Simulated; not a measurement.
MgSiH4O: results and run times by method

MgSiH4O has 7 atoms, and is taken here as neutral and with spin multiplicity 1. A run at the CCSD(T)/def2-TZVPP level (161 basis functions) took 31 s, on 2 threads of an Arm Neoverse V1.

Neighbour distances: Mg–Si 2.58 Å, Mg–O 2.15 Å, Si–H 1.52 Å, O–H 0.96 to 0.98 Å. Single points, computed with an electronic-structure code. Settings: def2-TZVPP (161 functions). Hardware for each run: 2 threads of an Arm Neoverse V1.

Method     Energy (hartree)  Correlation energy (hartree)  HOMO–LUMO gap (eV)  Wall time  Notes
PBE-D4     −566.84965        –                             –                   1.6 s
r²SCAN-D4  −567.10373        –                             –                   3.4 s
B3LYP-D4   −567.25374        –                             –                   2.1 s
PBE0-D4    −566.89057        –                             2.76                2.1 s
ωB97M-V    −567.12746        –                             –                   8.0 s
CCSD(T)    −566.36256        −0.64893                      –                   31 s       7 frozen orbitals

At the same numerical settings on the same kind of machine, r²SCAN-D4 took about 2.2 times as long as PBE-D4, ωB97M-V about 5.2 times and CCSD(T) about 20 times.

The CCSD(T) run was launched with:
    dft run in.yaml --threads 2 --pin off --events-out ev --progress --plain --max-ram 4352MiB

Times are wall-clock times, each measured once on a host shared with other jobs, which makes it rough. The times of the program are those of a development build of December 2026. Unless noted, its times include a search for a lower state from other starts. Results belong to these settings; their convergence is not shown here.
